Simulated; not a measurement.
# What r²SCAN and CCSD(T) cost for C3H9ClGe

C3H9ClGe (SMILES C[C](C)(Cl)[GeH3]) has 14 atoms, and is taken here as neutral and with spin multiplicity 1. A run at the CCSD(T)/def2-SVP level (137 basis functions) finished in 83 s, on 2 threads of an AMD EPYC (Zen 3). Every run below took under five minutes.

Neighbour distances include: Ge–C 1.99 Å, C–Cl 1.85 Å, C–C 1.52 Å, Ge–H 1.54 to 1.55 Å. Single points, run with an electronic-structure code. Hardware for each run: 2 threads of an AMD EPYC (Zen 3).

| Method | Basis | Energy (hartree) | Correlation energy (hartree) | Wall time | Notes |
| --- | --- | --- | --- | --- | --- |
| MP2 | def2-TZVPP (309 functions) | −2654.74723 | −0.98954 | 32 s | 17 frozen orbitals |
| CCSD(T) | def2-SVP (137 functions) | −2654.10223 | −0.89430 | 83 s | 17 frozen orbitals |

No ratio is drawn from the two times, since the runs differ in settings.

Another geometry was used too. Neighbour distances include: Ge–C 1.99 Å, C–Cl 1.80 Å, C–C 1.51 Å, Ge–H 1.49 to 1.50 Å. Single point, run with an electronic-structure code. Settings: def2-SVP (137 functions); no search from other starts. r²SCAN-D4 took 7.8 s on 2 threads of an AMD EPYC (Zen 3). Result: energy −2656.32986 hartree, HOMO–LUMO gap 6.69 eV.

The CCSD(T)/def2-SVP run was launched with `dft run input.yaml --threads 2 --pin off --max-ram 5220MiB --events-out events.jsonl --progress --plain --runs-dir runs`.

Each time is the wall time of a single run on a shared host, where other jobs can slow it. The times of the program are those of a development build of December 2026. Unless noted, its times include a search for a lower state from other starts. Results belong to these settings; their convergence is not shown here.
